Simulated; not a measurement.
# The cost of calculations on Be3O4

Be3O4 has 7 atoms, and is taken here with a charge of −1 and with spin multiplicity 2. A run at the CCSD(T)/def2-SVPD level (128 basis functions) took 2.1 min, on 4 threads of an Arm Neoverse V2, building on an earlier run. Every run below took under five minutes.

Neighbour distances: Be–O 1.43 to 1.46 Å. Single points, run with an electronic-structure code. Settings: unrestricted; no search from other starts; started from an earlier run. Each run used 4 threads of an Arm Neoverse V2.

| Method | Basis | Energy (hartree) | Correlation energy (hartree) | Wall time | Notes |
| --- | --- | --- | --- | --- | --- |
| PBE-D4 | def2-TZVPD (226 functions) | −345.21021 | – | 36 s | also forces |
| r²SCAN-D4 | def2-TZVPD (226 functions) | −345.42990 | – | 63 s |  |
| B3LYP-D4 | def2-TZVPD (226 functions) | −345.63551 | – | 22 s |  |
| HSE06-D4 | def2-TZVPD (226 functions) | −345.16911 | – | 22 s |  |
| PBE0-D4 | def2-TZVPD (226 functions) | −345.18299 | – | 2.1 min |  |
| CCSD(T) | def2-SVPD (128 functions) | −344.28638 | −0.89280 | 2.1 min | 4 frozen orbitals |

No ratio to PBE-D4/def2-TZVPD is drawn for the higher levels, since the runs differ in settings.

The CCSD(T)/def2-SVPD run was launched with `dft run in.yaml --threads 4 --pin off --events-out ev --progress --plain --max-ram 4787MiB`.

Each time is the wall time of a single run on a shared host, where other jobs can slow it. The program was a development build of December 2026, and later builds may differ in speed. Results belong to these settings; their convergence is not shown here.
